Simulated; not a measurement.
How long does B97M-V take for C3H4F4?

C3H4F4 has 11 atoms, and is taken here with a charge of +1 and with spin multiplicity 2. A run at the B97M-V/def2-SVPD level (184 basis functions) took 9.0 s, on 4 threads of an Arm Neoverse V2. Every run below took under ten seconds.

Neighbour distances: C–F 1.35 to 1.38 Å, C–C 1.51 to 1.52 Å, C–H 1.09 Å. Single points, computed with an electronic-structure code. Settings: unrestricted; no search from other starts. Hardware for each run: 4 threads of an Arm Neoverse V2.

Method       Basis                        Energy (hartree)  Wall time
RPBE-D3(BJ)  def2-mTZVPP (173 functions)  −515.87283        2.1 s
B97M-V       def2-SVPD (184 functions)    −515.12811        9.0 s

No ratio is drawn from the two times, since the runs differ in settings.

The B97M-V/def2-SVPD run was launched with:
    dft run in.yaml --threads 4 --pin off --events-out ev --progress --plain --max-ram 11315MiB

Times are wall-clock times, each measured once on a shared host, where other jobs can slow it. The program was a development build of December 2026, and later builds may differ in speed. The results hold for the settings shown, and need not be converged.
